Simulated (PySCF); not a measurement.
# What KT2 and PBE0 cost for C6H9FO

C6H9FO (SMILES C=C(F)C1CCCO1) has 17 atoms, and is taken here as neutral and with spin multiplicity 1. An NMR calculation at the PBE0/def2-SVPD level (238 basis functions) finished in 34 s in PySCF, on 1 thread of an Arm Neoverse V1.

Neighbour distances: C–F 1.36 Å, C–O 1.41 to 1.42 Å, C–C 1.32 to 1.54 Å, C–H 1.07 to 1.10 Å. NMR calculations, run with PySCF 2.14.0 (with in-house routines). Settings: density fitting. Hardware for each run: 1 thread of an Arm Neoverse V1.
- KT2 (MINI, 49 functions): 8.5 s; mean C shielding 154.1 ppm, mean H shielding 27.28 ppm, HOMO–LUMO gap 4.86 eV
- PBE0 (def2-SVPD, 238 functions): 34 s; mean C shielding 118.7 ppm, mean H shielding 28.43 ppm, HOMO–LUMO gap 7.73 eV

No ratio is drawn from the two times, since the runs differ in settings.

Times are wall-clock times, each measured once on a host shared with other jobs, which makes it rough. The results hold for the settings shown, and need not be converged.
